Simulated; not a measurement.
# How long does r²SCAN take for InSiH3OCl?

InSiH3OCl has 7 atoms, and is taken here with a charge of +1 and with spin multiplicity 1. A run at the r²SCAN-D4/def2-SVP level (91 basis functions) needed 3.9 s, on 1 thread of an Arm Neoverse V2.

Neighbour distances: In–Si 2.80 Å, Si–Cl 1.99 Å, In–H 1.96 Å, O–H 0.96 Å. No bond of normal length joins InSiHCl and H2O, which come within 2.61 Å. Single points, computed with an electronic-structure code. Each run used 1 thread of an Arm Neoverse V2.

| Method | Basis | Energy (hartree) | HOMO–LUMO gap (eV) | Wall time | Notes |
| --- | --- | --- | --- | --- | --- |
| r²SCAN-D4 | def2-SVP (91 functions) | −1016.28718 | 2.39 | 3.9 s | no search from other starts; core potential |
| HF | STO-3G (53 functions) | −6498.47486 | – | 0.76 s |  |

No cost ratio is given, since the runs differ in settings.

The r²SCAN-D4/def2-SVP run was launched with `dft run input.yaml --threads 1 --pin off --max-ram 2610MiB --events-out events.jsonl --progress --plain --runs-dir runs`.

Times are wall-clock times, each measured once on a host shared with other jobs, which makes it rough. The program was a development build of December 2026, and later builds may differ in speed. Unless noted, its times include a search for a lower state from other starts. Results belong to these settings; their convergence is not shown here.
